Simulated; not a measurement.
# Timings for C2H5AlF: PBE, CCSD(T) and more

C2H5AlF has 9 atoms, and is taken here with a charge of +1 and with spin multiplicity 1. A run at the CCSD(T)/def2-TZVPP level (205 basis functions) finished in 67 s, on 2 threads of an Arm Neoverse V2. Every run below took under five minutes.

Neighbour distances include: Al–F 1.95 Å, Al–C 1.88 Å, C–C 1.34 Å, Al–H 1.56 Å. Single points, computed with an electronic-structure code. Settings: def2-TZVPP (205 functions). Each run used 2 threads of an Arm Neoverse V2.
- PBE-D4: 2.2 s; energy −420.94498 hartree
- r²SCAN-D4: 4.4 s; energy −421.16610 hartree
- B3LYP-D4: 2.5 s; energy −421.32351 hartree
- PBE0-D4: 3.0 s; energy −420.97801 hartree, HOMO–LUMO gap 6.33 eV
- ωB97M-V: 9.0 s; energy −421.20154 hartree
- CCSD(T) (8 frozen orbitals): 67 s; energy −420.52776 hartree, correlation energy −0.70153 hartree

At the same numerical settings on the same kind of machine, r²SCAN-D4 took about 2.0 times as long as PBE-D4, ωB97M-V about 4.1 times and CCSD(T) about 30 times.

The CCSD(T) run was launched with `dft run in.yaml --threads 2 --pin off --events-out ev --progress --plain --max-ram 4352MiB`.

Each time is the wall time of a single run on a shared host, where other jobs can slow it. The times of the program are those of a development build of December 2026. Unless noted, its times include a search for a lower state from other starts. The results hold for the settings shown, and need not be converged.
